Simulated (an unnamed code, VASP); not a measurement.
# Sn8Ge16 at 3 levels of theory: results, times and hardware

The system is an interface cell of composition Sn8Ge16. A run at the HSE06 level (24 atoms, 4×3×1 k mesh) finished in 23 s in the unnamed code, on one NVIDIA GB200 GPU and 8 threads of an Arm Neoverse V2.

Cell: 24 atoms, edges of 4.013, 5.676 and 27.058 Å, angles of 90°. Single points with forces, populations and analysis of states, run with the unnamed code. Settings: a 4×3×1 k mesh; no spin polarisation. Each run used one NVIDIA GB200 GPU and 8 threads of an Arm Neoverse V2.

| Method | Basis | Gap (eV) | Largest force (eV/Å) | Wall time |
| --- | --- | --- | --- | --- |
| r²SCAN | PAW, 500 eV | none | 0.171 | 2.8 s |
| HSE06 | PAW, 420 eV | none | 0.229 | 23 s |

No ratio is drawn from the two times, since the runs differ in settings.

Another structure of this composition: 24 atoms, edges of 4.013, 5.676 and 26.218 Å, angles of 90°. Single point with forces, stress and fields on a grid, run with VASP 6.6.1. Settings: plane waves to 410 eV with PAW (Ge_d, Sn_d); a 6×4×1 k mesh; no spin polarisation; PBEsol with 1 MPI rank on an AMD EPYC (Zen 5). Result: no gap, largest force 4.310 eV/Å.

The forces show that the atoms are well away from equilibrium.

The HSE06 run was launched with `dft run in.yaml --threads 8 --pin off --max-ram 118750MiB --runs-dir r --events-out ev --progress --plain --backend cuda --devices 0, --max-vram 170GiB`.

Each time is the wall time of a single run on a shared host, where other jobs can slow it. Other jobs may have used the GPU too. The unnamed code was a development build of December 2026, and later builds may differ in speed. Results belong to these settings; their convergence is not shown here.
